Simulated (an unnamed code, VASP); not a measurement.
# How long does r²SCAN take for Li2MoO3?

The system is a crystal of composition Li2MoO3. A relaxation of cell and atoms at the r²SCAN+rVV10 level (6 atoms, 10×10×10 k mesh) needed 6.6 min in the unnamed code, on 2 threads of an Intel Xeon at 2.7 GHz.

Starting cell: 6 atoms, space group Imm2, edges of 5.539 Å, angles of 150.1°, 60.3° and 129°, 10.88 Å³ per atom. Relaxation of cell and atoms, run with the unnamed code. Settings: plane waves to 500 eV with PAW; a 10×10×10 k mesh; no spin polarisation. r²SCAN+rVV10 took 6.6 min on 2 threads of an Intel Xeon at 2.7 GHz. Result: relaxed volume 10.64 Å³/atom, gap 0.20 eV.

The cell is the same as at the start above. Single point with forces and stress, run with VASP 6.6.1. Settings: plane waves to 750 eV with PAW (Li_sv, Mo_sv, O); an 8×8×8 k mesh; no spin polarisation; PBEsol. Result: gap 0.02 eV, pressure 0.3 GPa, largest force 0.068 eV/Å.

The r²SCAN+rVV10 run was launched with `dft run input.yaml --threads 2 --pin off --max-ram 2211MiB --backend cpu --events-out ev --progress --plain --runs-dir out`.

Times are wall-clock times, each measured once on a shared host, where other jobs can slow it. The times of the unnamed code are those of a development build of December 2026. Gaps are read on the k mesh, which can miss the band edges. The results hold for the settings shown, and need not be converged.
